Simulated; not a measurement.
# How long does r²SCAN take for TiGa64O96?

The system is a supercell of composition TiGa64O96 with a charge of +1 per cell. A run at the r²SCAN level (161 atoms, 1×1×1 k mesh) took 7.1 s, on one NVIDIA H100 GPU and 4 threads of an AMD EPYC 7R13 (Zen 3). Every run below took under ten seconds.

Cell: 161 atoms, edges of 12.456, 12.333 and 11.754 Å, angles of 90°, 103.7° and 90°, 10.90 Å³ per atom. Single points with forces, run with an electronic-structure code. Settings: a 1×1×1 k mesh; spin-polarised; total moment held. Each one ran with one NVIDIA H100 GPU and 4 threads of an AMD EPYC 7R13 (Zen 3).

| Method | Basis | Gap (eV) | Largest force (eV/Å) | Net moment (μB) | Wall time | Notes |
| --- | --- | --- | --- | --- | --- | --- |
| PBE | PAW (an earlier set), 420 eV | 0.72 | 0.011 | 1.00 | 3.4 s | started from an earlier run |
| r²SCAN | PAW (an earlier set), 500 eV | 0.91 | 0.250 | 1.00 | 7.1 s |  |

No ratio is drawn from the two times, since the runs differ in settings.

Times are wall-clock times, each measured once on a host shared with other jobs, which makes it rough. Other jobs may have used the GPU too. The times of the program are those of a development build of December 2026. With spin, its times can include a search for a lower state. Gaps lie between the cell's highest filled and lowest empty level on the k mesh. Some runs may not have reached the lowest state. The results hold for the settings shown, and need not be converged.
